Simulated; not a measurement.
# What HF and r²SCAN cost for C2H8Si2

C2H8Si2 (SMILES C[SiH]=C[SiH3]) has 12 atoms, and is taken here as neutral and with spin multiplicity 1. A run at the r²SCAN-D4/def2-SVP level (104 basis functions) finished in 3.3 s, on 2 threads of an Intel Xeon at 2.5 GHz (Skylake/Cascade Lake). Every run below took under ten seconds.

Neighbour distances: Si–C 1.76 to 1.89 Å, Si–H 1.47 to 1.48 Å, C–H 1.08 to 1.09 Å. Single points, computed with an electronic-structure code. Each run used 2 threads of an Intel Xeon at 2.5 GHz (Skylake/Cascade Lake).
- r²SCAN-D4 (def2-SVP, 104 functions; no search from other starts): 3.3 s; energy −659.61837 hartree
- HF (STO-3G, 36 functions): 0.54 s; energy −650.59411 hartree

No cost ratio is given, since the runs differ in settings.

The r²SCAN-D4/def2-SVP run was launched with `dft run input.yaml --threads 2 --pin off --max-ram 4350MiB --events-out events.jsonl --progress --plain --runs-dir runs`.

Each time is the wall time of a single run on a shared host, where other jobs can slow it. The program was a development build of December 2026, and later builds may differ in speed. Unless noted, its times include a search for a lower state from other starts. The results hold for the settings shown, and need not be converged.
